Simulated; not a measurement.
# What PBE and full CI cost for Mg2H2

Mg2H2 has 4 atoms, and is taken here as neutral and with spin multiplicity 1. A run at the full CI/cc-pVDZ level (46 basis functions) finished in 32 s, on 1 thread of an Arm Neoverse V2. Every run below took under a minute.

Neighbour distances: Mg–Mg 2.86 Å, Mg–H 1.90 Å. Single points, computed with an electronic-structure code. Settings: cc-pVDZ (46 functions). Each one ran with 1 thread of an Arm Neoverse V2.

| Method | Energy (hartree) | Correlation energy (hartree) | Wall time | Notes |
| --- | --- | --- | --- | --- |
| LDA | −399.37220 | – | 0.93 s | unrestricted |
| PBE | −401.03963 | – | 3.2 s | unrestricted |
| B97M-V | −401.21892 | – | 13 s | unrestricted |
| r²SCAN | −401.23979 | – | 6.5 s | unrestricted |
| HF | −400.34226 | – | 0.45 s | unrestricted |
| B3LYP | −401.33943 | – | 4.9 s | unrestricted |
| PBE0 | −401.08006 | – | 5.0 s | unrestricted |
| ωB97M-V | −401.24899 | – | 22 s | unrestricted |
| B2PLYP | −401.05431 | – | 4.0 s | 10 frozen orbitals; unrestricted |
| MP2 | −400.40138 | −0.10605 | 0.18 s | no frozen orbitals; no search from other starts |
| RPA@PBE | −400.49512 | −0.18914 | 4.4 s | 10 frozen orbitals; unrestricted |
| CCSD(T) | −400.42523 | −0.08297 | 2.1 s | 10 frozen orbitals; unrestricted |
| full CI | −400.42868 | – | 32 s | 10 frozen orbitals |

No ratio to PBE is drawn for the higher levels, because of different settings or searches for a lower state. ⟨S²⟩ of the unrestricted determinant reaches 0.95, against 0.00 for a pure spin state. The T1 diagnostic reaches 0.065, so coupled cluster is less dependable here than usual.

The full CI run was launched with `dft run in.yaml --threads 1 --pin off --events-out ev --progress --plain --max-ram 2393MiB`.

Each time is the wall time of a single run on a host shared with other jobs, which makes it rough. The times of the program are those of a development build of December 2026. Unless noted, its times include a search for a lower state from other starts. The results hold for the settings shown, and need not be converged.
